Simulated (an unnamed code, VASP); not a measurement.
Timings for B32N31Br: PBEsol, HSE06 and more

The system is a supercell of composition B32N31Br. A run at the HSE06 level (64 atoms, 1×1×1 shifted k mesh) finished in 49 s in the unnamed code, on 7 threads of an Arm Neoverse V2.

Cell: 64 atoms, edges of 7.212 Å, angles of 90°, 5.86 Å³ per atom. Single points with forces, populations and analysis of states, computed with the unnamed code. Settings: a 1×1×1 shifted k mesh; no spin polarisation; symmetry off. Each run used 7 threads of an Arm Neoverse V2.

Method  Basis        Gap (eV)  Largest force (eV/Å)  Wall time
r²SCAN  PAW, 500 eV  1.71      0.594                 12 s
HSE06   PAW, 420 eV  2.19      0.598                 49 s

No cost ratio is given, since the runs differ in settings. The forces show that the atoms are well away from equilibrium.

The cell is the same as above. Single point with forces and stress, run with VASP 6.6.1. Settings: plane waves to 520 eV with PAW (B, Br, N); a 1×1×1 shifted k mesh; no spin polarisation; symmetry off. PBEsol result: gap 1.51 eV, pressure 15.1 GPa, largest force 0.045 eV/Å.

The HSE06 run was launched with:
    dft run in.yaml --threads 7 --pin off --max-ram 13300MiB --runs-dir r --events-out ev --progress --plain

Times are wall-clock times, each measured once on a shared host, where other jobs can slow it. The times of the unnamed code are those of a development build of December 2026. Gaps lie between the cell's highest filled and lowest empty level on the k mesh. The 1×1×1 mesh is coarse, and a denser one would cost more. The results hold for the settings shown, and need not be converged.
